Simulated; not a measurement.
What r²SCAN and CCSD(T) cost for C4H6FN2

C4H6FN2 (SMILES FCc1c[nH]c[nH+]1) has 13 atoms, and is taken here with a charge of +1 and with spin multiplicity 1. A run at the CCSD(T)/def2-SVP level (128 basis functions) needed 31 s, on 2 threads of an Intel Xeon at 2.7 GHz. Every run below took under a minute.

Neighbour distances include: C–F 1.36 Å, C–N 1.33 to 1.38 Å, C–C 1.37 to 1.50 Å, N–H 1.02 Å. Single points, computed with an electronic-structure code. Each one ran with 2 threads of an Intel Xeon at 2.7 GHz.

Method   Basis                       Energy (hartree)  Correlation energy (hartree)  Wall time  Notes
MP2      def2-TZVPP (301 functions)  −364.50416        −1.27757                      13 s       7 frozen orbitals
CCSD(T)  def2-SVP (128 functions)    −363.91416        −1.10620                      31 s       7 frozen orbitals

No ratio is drawn from the two times, since the runs differ in settings.

Another geometry was used too. Neighbour distances include: C–F 1.36 Å, C–N 1.33 to 1.37 Å, C–C 1.37 to 1.49 Å, N–H 1.01 to 1.02 Å. Single point, computed with an electronic-structure code. Settings: def2-SVP (128 functions); no search from other starts. r²SCAN-D4 took 2.6 s on 2 threads of an Intel Xeon at 2.7 GHz. Result: energy −364.67928 hartree.

The CCSD(T)/def2-SVP run was launched with:
    dft run input.yaml --threads 2 --pin off --max-ram 4350MiB --events-out events.jsonl --progress --plain --runs-dir runs

Each time is the wall time of a single run on a shared host, where other jobs can slow it. The program was a development build of December 2026, and later builds may differ in speed. Unless noted, its times include a search for a lower state from other starts. Results belong to these settings; their convergence is not shown here.
